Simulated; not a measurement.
C15H15Br3N3V: results and run times by method

C15H15Br3N3V has 37 atoms, and is taken here with a charge of −1 and with spin multiplicity 4, which need not be its ground state. A run at the PBE0-D4/def2-TZVP level (837 basis functions) needed 35 s, on one NVIDIA H100 GPU and 2 threads of an AMD EPYC 7R13 (Zen 3).

Neighbour distances include: V–Br 2.44 to 2.46 Å, V–N 2.16 to 2.25 Å, C–N 1.35 to 1.36 Å, C–C 1.40 Å. Single points, run with an electronic-structure code. Settings: def2-TZVP (837 functions); unrestricted; no search from other starts; density fitting. Each run used one NVIDIA H100 GPU and 2 threads of an AMD EPYC 7R13 (Zen 3).

Method      Energy (hartree)  Wall time  Notes
BLYP-D4     −9411.85267       21 s       started from an earlier run
PBE-D4      −9409.65510       21 s       started from an earlier run
r²SCAN-D4   −9411.45635       27 s       started from an earlier run
PBE0-D4     −9409.97008       35 s
r²SCAN0-D4  −9411.31956       49 s       started from an earlier run

No ratio to PBE-D4 is drawn for r²SCAN-D4, PBE0-D4 or r²SCAN0-D4, because of different settings or a start from an earlier run. The highest filled level lies above zero in at least one run, where the extra charge is then held only by the finite basis.

The PBE0-D4 run was launched with:
    dft run in.yaml --threads 2 --pin off --events-out ev --progress --plain --max-ram 32768MiB --backend cuda --devices 0, --max-vram 18GiB

Each time is the wall time of a single run on a host shared with other jobs, which makes it rough. Other jobs may have used the GPU too. The program was a development build of December 2026, and later builds may differ in speed. The results hold for the settings shown, and need not be converged.
